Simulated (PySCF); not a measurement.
# How long does PBE0 take for C5HNS?

C5HNS (SMILES C#CC#CN=C=S) has 8 atoms, and is taken here as neutral and with spin multiplicity 1. An NMR calculation at the PBE0/pcSseg-2 level (273 basis functions) finished in 53 s in PySCF, on 1 thread of an Arm Neoverse N1. Every run below took under five minutes.

Neighbour distances: C–S 1.56 Å, C–N 1.19 to 1.28 Å, C–C 1.21 to 1.35 Å, C–H 1.06 Å. NMR calculations, computed with PySCF 2.14.0 (with in-house routines). Settings: pcSseg-2 (273 functions); density fitting. Each one ran with 1 thread of an Arm Neoverse N1.
- KT3: 62 s; mean C shielding 121.3 ppm, mean H shielding 30.43 ppm, HOMO–LUMO gap 3.41 eV
- B97-2: 46 s; mean C shielding 113.7 ppm, mean H shielding 30.44 ppm, HOMO–LUMO gap 4.82 eV
- PBE0 (also field gradients): 53 s; mean C shielding 111.7 ppm, mean H shielding 30.34 ppm, HOMO–LUMO gap 5.07 eV
- ωB97X-D: 60 s; mean C shielding 109.9 ppm, mean H shielding 30.34 ppm, HOMO–LUMO gap 8.31 eV

With matching settings and hardware, ωB97X-D took about as long as KT3. No ratio to KT3 is drawn for PBE0, since the runs differ in settings.

Times are wall-clock times, each measured once on a shared host, where other jobs can slow it. The results hold for the settings shown, and need not be converged.
